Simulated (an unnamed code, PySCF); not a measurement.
# The cost of calculations on C5H9OPSi

C5H9OPSi has 17 atoms, and is taken here as neutral and with spin multiplicity 1.

Neighbour distances include: Si–P 2.23 Å, Si–O 1.65 Å, Si–C 1.94 to 2.32 Å, C–O 1.43 Å. Single points, computed with the unnamed code. Each one ran with 4 threads of an Arm Neoverse V1.
- r²SCAN-D4 (def2-SVP, 165 functions; no search from other starts): 2.4 s; energy −901.35797 hartree
- HF (STO-3G, 57 functions): 0.28 s; energy −888.57955 hartree

No cost ratio is given, since the runs differ in settings.

Another geometry was used too. Neighbour distances include: Si–P 2.23 Å, Si–O 1.66 Å, Si–C 1.93 to 2.31 Å, C–O 1.43 Å. NMR calculation with field gradients, computed with PySCF 2.14.0 (with in-house routines). Settings: pcSseg-1 (195 functions); density fitting; PBE0. Result: mean C shielding 130.0 ppm, mean H shielding 28.59 ppm, HOMO–LUMO gap 6.39 eV.

The r²SCAN-D4/def2-SVP run was launched with `dft run input.yaml --threads 4 --pin off --max-ram 7830MiB --events-out events.jsonl --progress --plain --runs-dir runs`.

Each time is the wall time of a single run on a shared host, where other jobs can slow it. The unnamed code was a development build of December 2026, and later builds may differ in speed. Unless noted, its times include a search for a lower state from other starts. Results belong to these settings; their convergence is not shown here.
